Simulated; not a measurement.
# Si52As at 3 levels of theory: results, times and hardware

The system is a supercell of composition Si52As. A run at the HSE06 level (53 atoms, 1×1×1 shifted k mesh) finished in 5.8 min, on 8 threads of an Intel Xeon Platinum 8488C (Sapphire Rapids). Every run below took under ten minutes.

Cell: 53 atoms, edges of 11.603 Å, angles of 60°, 20.84 Å³ per atom. Single points with forces, run with an electronic-structure code. Settings: spin-polarised; total moment held. Hardware for each run: 8 threads of an Intel Xeon Platinum 8488C (Sapphire Rapids).
- PBE (plane waves to 420 eV with PAW (an earlier set); 2×2×2 shifted mesh): 30 s; gap 0.05 eV, largest force 0.288 eV/Å, net moment 1.00 μB
- r²SCAN (plane waves to 500 eV with PAW (an earlier set); 1×1×1 shifted mesh): 33 s; gap 0.43 eV, largest force 0.347 eV/Å, net moment 1.00 μB
- HSE06 (plane waves to 420 eV with PAW (an earlier set); 1×1×1 shifted mesh): 5.8 min; largest force 0.349 eV/Å

No ratio to PBE is drawn for r²SCAN or HSE06, since the runs differ in settings. At one k point in this cell, the results of HSE06 may be off.

The HSE06 run was launched with `dft run input.yaml --threads 8 --pin off --max-ram 18841MiB --backend cpu --events-out ev --progress --plain --runs-dir out`.

Times are wall-clock times, each measured once on a host shared with other jobs, which makes it rough. The program was a development build of December 2026, and later builds may differ in speed. With spin, its times can include a search for a lower state. Gaps lie between the cell's highest filled and lowest empty level on the k mesh. Results belong to these settings; their convergence is not shown here.
